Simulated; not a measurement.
Ga3P3H6 at 3 levels of theory: results, times and hardware

Ga3P3H6 has 12 atoms, and is taken here with a charge of +1 and with spin multiplicity 2. A run at the PBE0-D4/def2-TZVP level (291 basis functions) took 30 s, on 4 threads of an Intel Xeon at 2.7 GHz. Every run below took under a minute.

Neighbour distances: Ga–P 2.31 to 2.33 Å, Ga–H 1.57 Å, P–H 1.43 to 1.44 Å. Single points, run with an electronic-structure code. Settings: def2-TZVP (291 functions); unrestricted; no search from other starts. Hardware for each run: 4 threads of an Intel Xeon at 2.7 GHz.

Method    Energy (hartree)  Wall time  Notes
PBE-D4    −6800.71710       10 s       started from an earlier run
BHLYP-D4  −6801.97574       30 s       started from an earlier run
PBE0-D4   −6800.91537       30 s

No ratio to PBE-D4 is drawn for BHLYP-D4 or PBE0-D4, because of different settings or a start from an earlier run.

The PBE0-D4 run was launched with:
    dft run in.yaml --threads 4 --pin off --events-out ev --progress --plain --max-ram 4787MiB

Each time is the wall time of a single run on a shared host, where other jobs can slow it. The times of the program are those of a development build of December 2026. Results belong to these settings; their convergence is not shown here.
